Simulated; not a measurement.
# How long does RPA@PBE take for Ir4?

Ir4 has 4 atoms, and is taken here with a charge of +1 and with spin multiplicity 4, which need not be its ground state. A run at the RPA@PBE/def2-TZVP level (160 basis functions) needed 17 s, on 4 threads of an Arm Neoverse V1, building on an earlier run.

Neighbour distances: Ir–Ir 2.50 to 2.54 Å. Single points, run with an electronic-structure code. Settings: def2-TZVP (160 functions); unrestricted; no search from other starts; core potential; started from an earlier run. Hardware for each run: 4 threads of an Arm Neoverse V1.

| Method | Energy (hartree) | Correlation energy (hartree) | Wall time | Notes |
| --- | --- | --- | --- | --- |
| PBE-D4 | −417.30947 | – | 20 s |  |
| revPBE-D4 | −417.46885 | – | 18 s |  |
| B97M-V | −417.00871 | – | 43 s |  |
| r²SCAN-D4 | −417.27684 | – | 68 s |  |
| PBE0-D4 | −417.02527 | – | 31 s |  |
| PBE-QIDH | −416.30190 | – | 70 s | no frozen orbitals |
| MP2 | −415.16885 | −1.61956 | 33 s | no frozen orbitals |
| RPA@PBE | −415.69407 | −2.39134 | 17 s | no frozen orbitals |

No ratio to PBE-D4 is drawn for the higher levels, because of a start from an earlier run. ⟨S²⟩ of the unrestricted determinant reaches 5.90, against 3.75 for a pure spin state.

The RPA@PBE run was launched with `dft run in.yaml --threads 4 --pin off --events-out ev --progress --plain --max-ram 3916MiB`.

Each time is the wall time of a single run on a shared host, where other jobs can slow it. The times of the program are those of a development build of December 2026. Results belong to these settings; their convergence is not shown here.
